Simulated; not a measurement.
Timings for TaAs3: PBE and r²SCAN

The system is a crystal of composition TaAs3. A run at the r²SCAN level (8 atoms, 8×6×6 k mesh) needed 42 s, on 1 thread of an Intel Xeon 6975P-C (Granite Rapids). Every run below took under a minute.

Cell: 8 atoms, space group Pmmn, edges of 4.446, 5.117 and 6.573 Å, angles of 90°, 18.69 Å³ per atom. Single points with forces and stress, run with an electronic-structure code. Settings: no spin polarisation. Hardware for each run: 1 thread of an Intel Xeon 6975P-C (Granite Rapids).

Method  Basis        k mesh  Gap (eV)  Pressure (GPa)  Largest force (eV/Å)  Wall time
PBE     PAW, 420 eV  6×4×4   none      −0.1            0.024                 11 s
r²SCAN  PAW, 500 eV  8×6×6   none      −2.2            0.111                 42 s

No cost ratio is given, since the runs differ in settings.

The r²SCAN run was launched with:
    dft run input.yaml --threads 1 --pin off --max-ram 2560MiB --backend cpu --events-out ev --progress --plain --runs-dir out

Times are wall-clock times, each measured once on a shared host, where other jobs can slow it. The times of the program are those of a development build of December 2026. Results belong to these settings; their convergence is not shown here.
